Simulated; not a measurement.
# Timings for C4H6Al: HF and r²SCAN

C4H6Al (SMILES [CH][CH+][AlH2-][CH+][CH]) has 11 atoms, and is taken here with a charge of +1 and with spin multiplicity 1. A run at the r²SCAN-D4/def2-SVP level (104 basis functions) needed 3.3 s, on 2 threads of an AMD EPYC (Zen 3). Every run below took under ten seconds.

Neighbour distances: Al–C 2.30 Å, C–C 1.21 Å, Al–H 1.52 Å, C–H 1.06 to 1.07 Å. Single points, computed with an electronic-structure code. Each run used 2 threads of an AMD EPYC (Zen 3).
- r²SCAN-D4 (def2-SVP, 104 functions; no search from other starts): 3.3 s; energy −397.70945 hartree
- HF (STO-3G, 35 functions): 0.39 s; energy −391.75662 hartree

No cost ratio is given, since the runs differ in settings.

The r²SCAN-D4/def2-SVP run was launched with `dft run input.yaml --threads 2 --pin off --max-ram 4350MiB --events-out events.jsonl --progress --plain --runs-dir runs`.

Each time is the wall time of a single run on a shared host, where other jobs can slow it. The times of the program are those of a development build of December 2026. Unless noted, its times include a search for a lower state from other starts. Results belong to these settings; their convergence is not shown here.
